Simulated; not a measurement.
# How long does CCSD(T) take for C2H7GeNO?

C2H7GeNO (SMILES N[C]1([GeH3])CO1) has 12 atoms, and is taken here as neutral and with spin multiplicity 1. A run at the CCSD(T)/def2-SVP level (123 basis functions) needed 52 s, on 2 threads of an AMD EPYC (Zen 3).

Neighbour distances include: Ge–C 1.97 Å, C–O 1.41 to 1.42 Å, C–N 1.42 Å, C–C 1.48 Å. Single points, computed with an electronic-structure code. Each one ran with 2 threads of an AMD EPYC (Zen 3).
- MP2 (def2-TZVPP, 270 functions; 13 frozen orbitals): 20 s; energy −2285.54995 hartree, correlation energy −1.04499 hartree
- CCSD(T) (def2-SVP, 123 functions; 13 frozen orbitals): 52 s; energy −2284.92363 hartree, correlation energy −0.92809 hartree

No ratio is drawn from the two times, since the runs differ in settings.

Another geometry was used too. Neighbour distances include: Ge–C 1.97 Å, C–O 1.39 to 1.40 Å, C–N 1.43 Å, C–C 1.47 Å. Single point, run with an electronic-structure code. Settings: def2-SVP (123 functions); no search from other starts. r²SCAN-D4 took 4.8 s on 2 threads of an AMD EPYC (Zen 3). Result: energy −2286.79540 hartree, HOMO–LUMO gap 6.42 eV.

The CCSD(T)/def2-SVP run was launched with `dft run input.yaml --threads 2 --pin off --max-ram 5220MiB --events-out events.jsonl --progress --plain --runs-dir runs`.

Times are wall-clock times, each measured once on a host shared with other jobs, which makes it rough. The times of the program are those of a development build of December 2026. Unless noted, its times include a search for a lower state from other starts. The results hold for the settings shown, and need not be converged.
